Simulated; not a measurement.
# What PBE and HSE06 cost for In3AlN4

The system is a crystal of composition In3AlN4. A run at the HSE06 level (8 atoms, 4×2×4 k mesh) finished in 58 s, on 4 threads of an AMD EPYC 9B14 (Zen 4).

Cell: 8 atoms, space group Pmm2, edges of 3.402, 6.874 and 4.833 Å, angles of 90°, 14.13 Å³ per atom. Single points with forces, stress and bands on a path, computed with an electronic-structure code. Settings: no spin polarisation. Each run used 4 threads of an AMD EPYC 9B14 (Zen 4).
- PBE (plane waves to 420 eV with PAW; 8×4×6 mesh): 7.2 s; gap 0.27 eV, pressure 4.0 GPa, largest force 0.087 eV/Å
- r²SCAN (plane waves to 500 eV with PAW; 8×4×6 mesh): 12 s; gap 0.59 eV, pressure 0.0 GPa, largest force 0.002 eV/Å
- HSE06 (plane waves to 420 eV with PAW; 4×2×4 mesh; also fields on a grid): 58 s; gap 1.27 eV, pressure −1.2 GPa, largest force 0.148 eV/Å
- PBE0 (plane waves to 420 eV with PAW; 4×2×4 mesh): 60 s; gap 1.95 eV, pressure −1.4 GPa, largest force 0.156 eV/Å

No ratio to PBE is drawn for r²SCAN, HSE06 or PBE0, since the runs differ in settings.

Starting cell: 8 atoms, space group Pmm2, edges of 3.435, 6.934 and 4.878 Å, angles of 90°, 14.52 Å³ per atom. Relaxation of cell and atoms, computed with an electronic-structure code. Settings: plane waves to 500 eV with PAW; a 6×4×6 k mesh; no spin polarisation. r²SCAN took 33 s on 4 threads of an AMD EPYC 9B14 (Zen 4). Result: relaxed volume 14.13 Å³/atom, gap 0.59 eV.

The HSE06 run was launched with `dft run input.yaml --threads 4 --pin off --max-ram 6451MiB --backend cpu --events-out ev --progress --plain --runs-dir out`.

Times are wall-clock times, each measured once on a host shared with other jobs, which makes it rough. The program was a development build of December 2026, and later builds may differ in speed. Gaps are read on the k mesh, which can miss the band edges. The results hold for the settings shown, and need not be converged.
